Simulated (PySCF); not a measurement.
# C5H8O2 at 2 levels of theory: results, times and hardware

C5H8O2 (SMILES CC(C=O)CC=O) has 15 atoms, and is taken here as neutral and with spin multiplicity 1. An NMR calculation at the PBE0/pcSseg-1 level (159 basis functions) finished in 12 s in PySCF, on 1 thread of an Arm Neoverse V2.

Neighbour distances: C–O 1.20 Å, C–C 1.50 to 1.54 Å, C–H 1.09 to 1.11 Å. NMR calculations, computed with PySCF 2.14.0 (with in-house routines). Settings: density fitting. Each run used 1 thread of an Arm Neoverse V2.

| Method | Basis | Mean C shielding (ppm) | Mean H shielding (ppm) | HOMO–LUMO gap (eV) | Wall time |
| --- | --- | --- | --- | --- | --- |
| PBE0 | pcSseg-1 (159 functions) | 80.9 | 27.69 | 6.31 | 12 s |
| ωB97X-D | 6-31G* (114 functions) | 99.3 | 28.53 | 10.21 | 10 s |

No ratio is drawn from the two times, since the runs differ in settings.

Times are wall-clock times, each measured once on a shared host, where other jobs can slow it. The results hold for the settings shown, and need not be converged.
